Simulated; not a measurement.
# C3H8OSi at 8 levels of theory: results, times and hardware

C3H8OSi (SMILES C=C([SiH3])OC) has 13 atoms, and is taken here as neutral and with spin multiplicity 1. A run at the CCSD(T)/def2-TZVPP level (278 basis functions) took 2.9 min, on 4 threads of an Arm Neoverse V2. Every run below took under five minutes.

Neighbour distances include: Si–C 1.88 Å, C–O 1.36 to 1.41 Å, C–C 1.34 Å, Si–H 1.48 to 1.49 Å. Single points, run with an electronic-structure code. Each one ran with 4 threads of an Arm Neoverse V2.

| Method | Basis | Energy (hartree) | Correlation energy (hartree) | HOMO–LUMO gap (eV) | Dipole (D) | Wall time | Notes |
| --- | --- | --- | --- | --- | --- | --- | --- |
| PBE-D4 | def2-TZVPP (278 functions) | −483.50203 | – | 4.90 | 1.47 | 2.5 s | also forces |
| r²SCAN-D4 | def2-TZVPP (278 functions) | −483.75399 | – | 5.31 | 1.47 | 4.2 s | also forces |
| PBE0-D4 | def2-TZVPP (278 functions) | −483.54627 | – | 7.05 | – | 2.7 s |  |
| ωB97M-V | def2-TZVPP (278 functions) | −483.77780 | – | 11.35 | 1.43 | 10 s | also forces |
| ωB97X-V | def2-TZVPP (278 functions) | −483.78578 | – | 11.56 | – | 7.0 s |  |
| B2PLYP | def2-TZVPP (278 functions) | −483.60836 | – | – | – | 4.9 s | 9 frozen orbitals |
| MP2 | def2-QZVPP (538 functions) | −483.04353 | −0.92238 | – | – | 23 s | 9 frozen orbitals |
| CCSD(T) | def2-TZVPP (278 functions) | −483.05266 | −0.94959 | – | – | 2.9 min | 9 frozen orbitals |

With matching settings and hardware, r²SCAN-D4/def2-TZVPP took about 1.7 times as long as PBE-D4/def2-TZVPP, and ωB97M-V/def2-TZVPP about 4.0 times. No ratio to PBE-D4/def2-TZVPP is drawn for the other higher levels, since the runs differ in settings.

The CCSD(T)/def2-TZVPP run was launched with `dft run in.yaml --threads 4 --pin off --events-out ev --progress --plain --max-ram 10444MiB`.

Each time is the wall time of a single run on a shared host, where other jobs can slow it. The program was a development build of December 2026, and later builds may differ in speed. Unless noted, its times include a search for a lower state from other starts. Results belong to these settings; their convergence is not shown here.
